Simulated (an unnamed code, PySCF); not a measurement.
# C5H10BP: results and run times by method

C5H10BP (SMILES CC#CB(P)CC) has 17 atoms, and is taken here as neutral and with spin multiplicity 1. A run at the CCSD(T)/def2-SVP level (152 basis functions) took 30 s in the unnamed code, on 4 threads of an Arm Neoverse V1.

Neighbour distances include: B–P 1.92 Å, C–C 1.22 to 1.53 Å, B–C 1.52 to 1.58 Å, P–H 1.42 Å. Single points, run with the unnamed code. Each run used 4 threads of an Arm Neoverse V1.
- PBE0 (def2-SVPD, 224 functions; also forces): 6.0 s; energy −562.04957 hartree, HOMO–LUMO gap 5.26 eV, dipole 1.98 D
- MP2 (def2-TZVPP, 368 functions; 11 frozen orbitals): 9.6 s; energy −561.71497 hartree, correlation energy −1.07716 hartree
- CCSD(T) (def2-SVP, 152 functions; 11 frozen orbitals): 30 s; energy −561.27808 hartree, correlation energy −0.99562 hartree

No ratio to PBE0/def2-SVPD is drawn for MP2/def2-TZVPP or CCSD(T)/def2-SVP, since the runs differ in settings.

Another geometry was used too. Neighbour distances include: B–P 1.90 Å, C–C 1.21 to 1.53 Å, B–C 1.50 to 1.59 Å, P–H 1.38 Å. NMR calculations with field gradients, computed with PySCF 2.14.0 (with in-house routines). Settings: density fitting.
- OLYP (ANO-RCC-VDZP, 152 functions; continuum solvent, chloroform; also a triplet excitation): mean C shielding 131.2 ppm, mean H shielding 29.71 ppm, HOMO–LUMO gap 3.48 eV
- PBE0 (pcSseg-1, 176 functions): mean C shielding 127.3 ppm, mean H shielding 29.80 ppm, HOMO–LUMO gap 5.31 eV

Neighbour distances include: B–P 1.90 Å, C–C 1.21 to 1.53 Å, B–C 1.50 to 1.59 Å, P–H 1.38 Å. Single point, computed with the unnamed code. Settings: def2-SVP (152 functions); no search from other starts. r²SCAN-D4 took 2.1 s on 4 threads of an Arm Neoverse V1. Result: energy −562.27378 hartree.

The CCSD(T)/def2-SVP run was launched with `dft run input.yaml --threads 4 --pin off --max-ram 7830MiB --events-out events.jsonl --progress --plain --runs-dir runs`.

Each time is the wall time of a single run on a shared host, where other jobs can slow it. The times of the unnamed code are those of a development build of December 2026. Unless noted, its times include a search for a lower state from other starts. Results belong to these settings; their convergence is not shown here.
